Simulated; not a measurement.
# The cost of calculations on CH3ClSSi

CH3ClSSi (SMILES Cl[SiH]1CS1) has 7 atoms, and is taken here as neutral and with spin multiplicity 1. A run at the CCSD(T)/def2-TZVPP level (199 basis functions) needed 58 s, on 2 threads of an Arm Neoverse V2.

Neighbour distances include: Si–Cl 2.04 Å, Si–S 2.07 Å, C–S 1.88 Å, Si–C 1.83 Å. Single points, computed with an electronic-structure code. Hardware for each run: 2 threads of an Arm Neoverse V2.

| Method | Basis | Energy (hartree) | Correlation energy (hartree) | HOMO–LUMO gap (eV) | Dipole (D) | Wall time | Notes |
| --- | --- | --- | --- | --- | --- | --- | --- |
| LDA | def2-TZVPP (199 functions) | −1183.51596 | – | 4.73 | – | 1.4 s |  |
| revPBE-D4 | def2-TZVPP (199 functions) | −1187.69241 | – | 4.87 | – | 2.5 s |  |
| B97M-V | def2-TZVPP (199 functions) | −1187.61107 | – | 5.46 | – | 12 s |  |
| r²SCAN-D4 | def2-TZVPP (199 functions) | −1187.79696 | – | 5.37 | 1.54 | 7.0 s | also forces |
| BHLYP-D4 | def2-TZVPP (199 functions) | −1187.87970 | – | 9.01 | – | 3.6 s |  |
| HSE06-D4 | def2-TZVPP (199 functions) | −1187.42434 | – | 6.19 | – | 4.0 s |  |
| PBE0-D4 | def2-TZVPP (199 functions) | −1187.44857 | – | 6.97 | – | 3.8 s |  |
| PBE-QIDH | def2-TZVPP (199 functions) | −1187.18214 | – | – | – | 6.0 s | 16 frozen orbitals |
| MP2 | def2-QZVPP (357 functions) | −1186.41465 | −0.70135 | – | – | 17 s | 16 frozen orbitals |
| RPA@PBE | def2-TZVPP (199 functions) | −1186.71301 | −1.08452 | – | – | 4.7 s | 16 frozen orbitals |
| CCSD(T) | def2-TZVPP (199 functions) | −1186.40301 | −0.72432 | – | – | 58 s | 16 frozen orbitals |

With matching settings and hardware, PBE-QIDH/def2-TZVPP took about 4.1 times as long as LDA/def2-TZVPP, RPA@PBE/def2-TZVPP about 3.2 times and CCSD(T)/def2-TZVPP about 40 times. No ratio to LDA/def2-TZVPP is drawn for r²SCAN-D4/def2-TZVPP or MP2/def2-QZVPP, since the runs differ in settings.

The CCSD(T)/def2-TZVPP run was launched with `dft run in.yaml --threads 2 --pin off --events-out ev --progress --plain --max-ram 4352MiB`.

Times are wall-clock times, each measured once on a host shared with other jobs, which makes it rough. The program was a development build of December 2026, and later builds may differ in speed. Unless noted, its times include a search for a lower state from other starts. Results belong to these settings; their convergence is not shown here.
